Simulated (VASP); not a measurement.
Timings for KFeN: PBE, r²SCAN and more

The system is a crystal of composition KFeN. A run at the r²SCAN level (3 atoms, 8×8×8 k mesh) needed 32 min in VASP, with 1 MPI rank on an AMD EPYC (Zen 5).

Cell: 3 atoms, space group R3m, edges of 5.790 Å, angles of 30.9°, 15.11 Å³ per atom. Single points with forces and stress, run with VASP 6.6.1.

Method  Basis                      k mesh    Gap (eV)  Pressure (GPa)  Largest force (eV/Å)  Wall time  Hardware                                                 Notes
PBE     PAW (Fe, K_sv, N), 600 eV  10×10×10  0.44      0.3             0.019                 5.8 min    1 MPI rank, Intel Xeon Platinum 8481C (Sapphire Rapids)  no spin polarisation; also fields on a grid
RPBE    PAW (Fe, K_sv, N), 520 eV  10×10×10  0.45      3.7             0.168                 13 min     1 MPI rank, Intel Xeon Platinum 8488C (Sapphire Rapids)  spin-polarised; also populations
r²SCAN  PAW (Fe, K_sv, N), 660 eV  8×8×8     0.66      −2.7            0.053                 32 min     1 MPI rank, AMD EPYC (Zen 5)                             spin-polarised; also populations

No ratio to PBE is drawn for r²SCAN, since the runs differ in hardware and settings. The time of r²SCAN includes a first step with PBE, which took 8.0 min.

Each step of the r²SCAN run was launched with:
    mpirun -np 1 vasp_std > vasp.out

Times are wall-clock times, each measured once on a host shared with other jobs, which makes it rough. Gaps are read on the k mesh, which can miss the band edges. Some runs may not have reached the lowest state. The results hold for the settings shown, and need not be converged.
